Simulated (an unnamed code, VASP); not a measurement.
HfC63 at 2 levels of theory: results, times and hardware

The system is a supercell of composition HfC63. A run at the HSE06 level (64 atoms, 1×1×1 shifted k mesh) took 11 s in the unnamed code, on one NVIDIA GB300 GPU and 8 threads of an Arm Neoverse V2.

Cell: 64 atoms, edges of 7.108 Å, angles of 90°, 5.61 Å³ per atom. Single point with forces, populations and analysis of states, computed with the unnamed code. Settings: plane waves to 420 eV with PAW; a 1×1×1 shifted k mesh; no spin polarisation; symmetry off. HSE06 took 11 s on one NVIDIA GB300 GPU and 8 threads of an Arm Neoverse V2. Result: largest force 0.198 eV/Å.

At one k point in this cell, the results of HSE06 may be off.

Starting cell: 64 atoms, edges of 7.108 Å, angles of 90°, 5.61 Å³ per atom. Its atoms' positions may differ from those above. Relaxation of the atoms, run with VASP 6.6.1. Settings: plane waves to 520 eV with PAW (C, Hf_pv); a 1×1×1 shifted k mesh; no spin polarisation; symmetry off. PBEsol result: gap 3.31 eV.

Times are wall-clock times, each measured once on a shared host, where other jobs can slow it. Other jobs may have used the GPU too. The times of the unnamed code are those of a development build of December 2026. Gaps lie between the cell's highest filled and lowest empty level on the k mesh. The 1×1×1 mesh is coarse, and a denser one would cost more. The results hold for the settings shown, and need not be converged.
